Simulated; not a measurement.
# The cost of calculations on NbB6

NbB6 has 7 atoms, and is taken here with a charge of −1 and with spin multiplicity 3, which need not be its ground state. A run at the PBE0-D4/def2-TZVPD level (262 basis functions) finished in 23 s, on 4 threads of an Arm Neoverse V1. Every run below took under a minute.

Neighbour distances: Nb–B 1.99 to 2.13 Å, B–B 1.53 to 1.81 Å. Single points, computed with an electronic-structure code. Settings: def2-TZVPD (262 functions); unrestricted; no search from other starts; core potential. Each run used 4 threads of an Arm Neoverse V1.

| Method | Energy (hartree) | Wall time | Notes |
| --- | --- | --- | --- |
| PBE-D4 | −205.74379 | 11 s | started from an earlier run |
| r²SCAN-D4 | −205.86978 | 30 s | started from an earlier run |
| PBE0-D4 | −205.70934 | 23 s |  |

No ratio to PBE-D4 is drawn for r²SCAN-D4 or PBE0-D4, because of different settings or a start from an earlier run. ⟨S²⟩ of the unrestricted determinant reaches 2.60, against 2.00 for a pure spin state.

The PBE0-D4 run was launched with `dft run in.yaml --threads 4 --pin off --events-out ev --progress --plain --max-ram 4787MiB`.

Times are wall-clock times, each measured once on a shared host, where other jobs can slow it. The program was a development build of December 2026, and later builds may differ in speed. The results hold for the settings shown, and need not be converged.
